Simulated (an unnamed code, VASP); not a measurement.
# LuGa3Sb4 at 2 levels of theory: results, times and hardware

The system is a crystal of composition LuGa3Sb4. A relaxation of cell and atoms at the r²SCAN+rVV10 level (8 atoms, 4×4×6 k mesh) needed 2.6 min in the unnamed code, on 4 threads of an Arm Neoverse V1.

Starting cell: 8 atoms, space group Cmmm, edges of 7.207, 7.207 and 3.937 Å, angles of 90°, 90° and 106.7°, 24.48 Å³ per atom. Relaxation of cell and atoms, run with the unnamed code. Settings: plane waves to 500 eV with PAW; a 4×4×6 k mesh; no spin polarisation. r²SCAN+rVV10 took 2.6 min on 4 threads of an Arm Neoverse V1. Result: relaxed volume 24.77 Å³/atom, no gap.

The cell is the same as at the start above. Single point with forces and stress, run with VASP 6.6.1. Settings: plane waves to 600 eV with PAW (Ga_d, Lu, Sb); a 4×4×6 k mesh; no spin polarisation; PBEsol. Result: no gap, pressure 0.1 GPa, largest force 0.014 eV/Å.

The r²SCAN+rVV10 run was launched with `dft run input.yaml --threads 4 --pin off --max-ram 4608MiB --backend cpu --events-out ev --progress --plain --runs-dir out`.

Times are wall-clock times, each measured once on a host shared with other jobs, which makes it rough. The times of the unnamed code are those of a development build of December 2026. Results belong to these settings; their convergence is not shown here.
